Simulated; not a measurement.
# The cost of calculations on Si3Br

The system is a crystal of composition Si3Br. A run at the r²SCAN level (8 atoms, 12×12×2 k mesh) finished in 24 s, on 1 thread of an Intel Xeon at 2.7 GHz. Every run below took under a minute.

Cell: 8 atoms, space group P-3m1, edges of 3.892, 3.892 and 15.232 Å, angles of 90°, 90° and 120°, 24.98 Å³ per atom. Single points with forces and stress, run with an electronic-structure code. Settings: no spin polarisation. Hardware for each run: 1 thread of an Intel Xeon at 2.7 GHz.

| Method | Basis | k mesh | Gap (eV) | Pressure (GPa) | Largest force (eV/Å) | Wall time |
| --- | --- | --- | --- | --- | --- | --- |
| PBE | PAW, 420 eV | 6×6×1 | 0.70 | 0.0 | 0.014 | 2.5 s |
| r²SCAN | PAW, 500 eV | 12×12×2 | 0.89 | −1.3 | 0.185 | 24 s |

No ratio is drawn from the two times, since the runs differ in settings.

The r²SCAN run was launched with `dft run input.yaml --threads 1 --pin off --max-ram 2560MiB --backend cpu --events-out ev --progress --plain --runs-dir out`.

Times are wall-clock times, each measured once on a host shared with other jobs, which makes it rough. The times of the program are those of a development build of December 2026. Gaps are read on the k mesh, which can miss the band edges. Results belong to these settings; their convergence is not shown here.
